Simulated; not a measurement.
# Timings for C2H6BNOS: BLYP, CCSD(T) and more

C2H6BNOS (SMILES BC(S)=C(N)O) has 12 atoms, and is taken here as neutral and with spin multiplicity 1. A run at the CCSD(T)/def2-TZVPP level (281 basis functions) took 3.9 min, on 4 threads of an Arm Neoverse V2. Every run below took under five minutes.

Neighbour distances include: C–S 1.78 Å, C–O 1.32 Å, C–N 1.33 Å, C–C 1.40 Å. Single points, computed with an electronic-structure code. Each run used 4 threads of an Arm Neoverse V2.

| Method | Basis | Energy (hartree) | Correlation energy (hartree) | HOMO–LUMO gap (eV) | Dipole (D) | Wall time | Notes |
| --- | --- | --- | --- | --- | --- | --- | --- |
| BLYP-D4 | def2-TZVPP (281 functions) | −632.88548 | – | 3.69 | – | 2.4 s |  |
| revPBE-D4 | def2-TZVPP (281 functions) | −632.83480 | – | 3.74 | – | 2.4 s |  |
| B97M-V | def2-TZVPP (281 functions) | −632.82513 | – | 4.20 | – | 10 s |  |
| r²SCAN-D4 | def2-TZVPP (281 functions) | −632.79055 | – | 4.14 | 3.38 | 5.5 s | also forces |
| HSE06-D4 | def2-TZVPP (281 functions) | −632.52186 | – | 4.88 | – | 3.6 s |  |
| PBE0-D4 | def2-TZVPP (281 functions) | −632.54225 | – | 5.65 | – | 3.2 s |  |
| r²SCAN0-D4 | def2-TZVPP (281 functions) | −632.75652 | – | 5.93 | – | 6.0 s |  |
| B2PLYP | def2-TZVPP (281 functions) | −632.62651 | – | – | – | 6.5 s | 10 frozen orbitals |
| MP2 | def2-QZVPP (535 functions) | −631.99977 | −1.12370 | – | – | 24 s | 10 frozen orbitals |
| RPA@PBE | def2-TZVPP (281 functions) | −632.47862 | −1.69506 | – | – | 6.0 s | 10 frozen orbitals |
| CCSD(T) | def2-TZVPP (281 functions) | −631.99059 | −1.13625 | – | – | 3.9 min | 10 frozen orbitals |

With matching settings and hardware, B2PLYP/def2-TZVPP took about 2.8 times as long as BLYP-D4/def2-TZVPP, RPA@PBE/def2-TZVPP about 2.6 times and CCSD(T)/def2-TZVPP about 100 times. No ratio to BLYP-D4/def2-TZVPP is drawn for r²SCAN-D4/def2-TZVPP or MP2/def2-QZVPP, since the runs differ in settings.

The CCSD(T)/def2-TZVPP run was launched with `dft run in.yaml --threads 4 --pin off --events-out ev --progress --plain --max-ram 10444MiB`.

Each time is the wall time of a single run on a host shared with other jobs, which makes it rough. The times of the program are those of a development build of December 2026. Unless noted, its times include a search for a lower state from other starts. Results belong to these settings; their convergence is not shown here.
